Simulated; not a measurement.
# The cost of calculations on SiP2NH7

SiP2NH7 (SMILES [SiH3]N(P)P) has 11 atoms, and is taken here as neutral and with spin multiplicity 1. A run at the r²SCAN-D4/def2-SVP level (103 basis functions) finished in 2.1 s, on 2 threads of an Arm Neoverse V1. Every run below took under ten seconds.

Neighbour distances: P–N 1.73 Å, Si–N 1.76 Å, P–H 1.40 to 1.41 Å, Si–H 1.46 to 1.47 Å. Single points, run with an electronic-structure code. Hardware for each run: 2 threads of an Arm Neoverse V1.

| Method | Basis | Energy (hartree) | Wall time | Notes |
| --- | --- | --- | --- | --- |
| r²SCAN-D4 | def2-SVP (103 functions) | −1030.68995 | 2.1 s | no search from other starts |
| HF | STO-3G (39 functions) | −1017.24927 | 0.18 s |  |

No cost ratio is given, since the runs differ in settings.

The r²SCAN-D4/def2-SVP run was launched with `dft run input.yaml --threads 2 --pin off --max-ram 4350MiB --events-out events.jsonl --progress --plain --runs-dir runs`.

Times are wall-clock times, each measured once on a shared host, where other jobs can slow it. The times of the program are those of a development build of December 2026. Unless noted, its times include a search for a lower state from other starts. The results hold for the settings shown, and need not be converged.
